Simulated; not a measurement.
# Si12CO22 at 3 levels of theory: results, times and hardware

The system is a supercell of composition Si12CO22 with a charge of +1 per cell. A run at the HSE06 level (35 atoms, 1×1×1 shifted k mesh) finished in 55 s, on 8 threads of an Arm Neoverse V2, building on an earlier run.

Cell: 35 atoms, edges of 7.454, 7.454 and 10.042 Å, angles of 70.3°, 70.3° and 71.4°, 13.75 Å³ per atom. Single points with forces, computed with an electronic-structure code. Settings: a 1×1×1 shifted k mesh; spin-polarised; total moment held. Each one ran with 8 threads of an Arm Neoverse V2.
- PBE (plane waves to 550 eV with PAW (an earlier set)): 7.9 s; gap 1.53 eV, largest force 0.024 eV/Å, net moment 1.00 μB
- r²SCAN (plane waves to 500 eV with PAW (an earlier set)): 11 s; gap 2.29 eV, largest force 0.563 eV/Å, net moment 1.00 μB
- HSE06 (plane waves to 420 eV with PAW (an earlier set); started from an earlier run; also populations, field gradients and analysis of states): 55 s; gap 2.82 eV, largest force 0.693 eV/Å, net moment 1.00 μB

No ratio to PBE is drawn for r²SCAN or HSE06, since the runs differ in settings.

The HSE06 run was launched with `dft run input.yaml --threads 8 --pin off --max-ram 19783MiB --backend cpu --events-out ev --progress --plain --runs-dir out`.

Each time is the wall time of a single run on a shared host, where other jobs can slow it. The times of the program are those of a development build of December 2026. With spin, its times can include a search for a lower state. Gaps lie between the cell's highest filled and lowest empty level on the k mesh. The 1×1×1 mesh is coarse, and a denser one would cost more. The results hold for the settings shown, and need not be converged.
